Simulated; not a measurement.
# Timings for AlSiNH4F: r²SCAN, CCSD(T) and more

AlSiNH4F (SMILES [F][Al][NH][SiH3]) has 8 atoms, and is taken here as neutral and with spin multiplicity 2. A run at the CCSD(T)/def2-SVP level (84 basis functions) needed 11 s, on 2 threads of an AMD EPYC 7R43 (Zen 3). Every run below took under a minute.

Neighbour distances include: Al–F 1.67 Å, Si–N 1.75 Å, Al–N 1.79 Å, Si–H 1.49 to 1.50 Å. Single points, computed with an electronic-structure code. Settings: unrestricted. Hardware for each run: 2 threads of an AMD EPYC 7R43 (Zen 3).
- PBE0 (def2-TZVPD, 199 functions; also forces): 9.6 s; energy −688.70174 hartree, dipole 2.44 D
- MP2 (def2-TZVPP, 202 functions; 12 frozen orbitals): 7.5 s; energy −687.91287 hartree, correlation energy −0.64409 hartree
- CCSD(T) (def2-SVP, 84 functions; 12 frozen orbitals): 11 s; energy −687.42311 hartree, correlation energy −0.54451 hartree

No ratio to PBE0/def2-TZVPD is drawn for MP2/def2-TZVPP or CCSD(T)/def2-SVP, since the runs differ in settings.

Another geometry was used too. Neighbour distances include: Al–F 1.67 Å, Si–N 1.75 Å, Al–N 1.82 Å, Si–H 1.46 to 1.47 Å. Single point, computed with an electronic-structure code. Settings: def2-SVP (84 functions); unrestricted; no search from other starts. r²SCAN-D4 took 3.3 s on 2 threads of an AMD EPYC 7R43 (Zen 3). Result: energy −688.58130 hartree.

The CCSD(T)/def2-SVP run was launched with `dft run input.yaml --threads 2 --pin off --max-ram 4350MiB --events-out events.jsonl --progress --plain --runs-dir runs`.

Each time is the wall time of a single run on a shared host, where other jobs can slow it. The program was a development build of December 2026, and later builds may differ in speed. Unless noted, its times include a search for a lower state from other starts. The results hold for the settings shown, and need not be converged.
